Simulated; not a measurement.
# C3H4F2O2 at 3 levels of theory: results, times and hardware

C3H4F2O2 (SMILES CC(F)(F)OC=O) has 11 atoms, and is taken here as neutral and with spin multiplicity 1. A run at the CCSD(T)/def2-SVP level (118 basis functions) needed 30 s, on 2 threads of an Arm Neoverse V1.

Neighbour distances: C–F 1.35 to 1.36 Å, C–O 1.20 to 1.43 Å, C–C 1.51 Å, C–H 1.10 to 1.12 Å. Single points, run with an electronic-structure code. Each one ran with 2 threads of an Arm Neoverse V1.
- MP2 (def2-TZVPP, 273 functions; 7 frozen orbitals): 9.0 s; energy −466.19651 hartree, correlation energy −1.44795 hartree
- CCSD(T) (def2-SVP, 118 functions; 7 frozen orbitals): 30 s; energy −465.38329 hartree, correlation energy −1.19757 hartree

No ratio is drawn from the two times, since the runs differ in settings.

Another geometry was used too. Neighbour distances: C–F 1.35 Å, C–O 1.18 to 1.38 Å, C–C 1.51 Å, C–H 1.09 to 1.10 Å. Single point, computed with an electronic-structure code. Settings: def2-SVP (118 functions); no search from other starts. r²SCAN-D4 took 2.4 s on 2 threads of an Arm Neoverse V1. Result: energy −466.29790 hartree.

The CCSD(T)/def2-SVP run was launched with `dft run input.yaml --threads 2 --pin off --max-ram 4350MiB --events-out events.jsonl --progress --plain --runs-dir runs`.

Each time is the wall time of a single run on a shared host, where other jobs can slow it. The times of the program are those of a development build of December 2026. Unless noted, its times include a search for a lower state from other starts. The results hold for the settings shown, and need not be converged.
